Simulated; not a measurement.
# The cost of calculations on WH8SO

WH8SO has 11 atoms, and is taken here as neutral and with spin multiplicity 1. A geometry optimisation at the B3LYP/def2-SVP level (104 basis functions) took 2.0 min, on 2 threads of an Arm Neoverse V1.

Neighbour distances at the start: W–O 1.88 Å, W–H 1.67 to 1.72 Å, S–H 1.35 to 1.38 Å, O–H 0.97 Å. No bond of normal length joins WH6O and H2S, which come within 1.87 Å. Geometry optimisation, computed with an electronic-structure code. Settings: def2-SVP (104 functions); core potential. B3LYP took 2.0 min on 2 threads of an Arm Neoverse V1. Result: energy −545.13964 hartree, dipole 4.35 D.

Neighbour distances at the start: W–O 1.88 Å, W–H 1.67 to 1.72 Å, S–H 1.36 to 1.39 Å, O–H 0.97 Å. No bond of normal length joins WH6O and H2S, which come within 1.86 Å. Geometry optimisation, run with an electronic-structure code. Settings: def2-SVP (104 functions); core potential. PBE-D4 took 48 s on 2 threads of an Intel Xeon 6975P-C (Granite Rapids). Result: energy −544.87384 hartree, dipole 3.64 D.

The B3LYP run was launched with `dft run input.yaml --threads 2 --pin off --max-ram 3072MiB --backend cpu --events-out ev --progress --plain --runs-dir out`.

Each time is the wall time of a single run on a host shared with other jobs, which makes it rough. The program was a development build of December 2026, and later builds may differ in speed. Unless noted, its times include a search for a lower state from other starts. The results hold for the settings shown, and need not be converged.
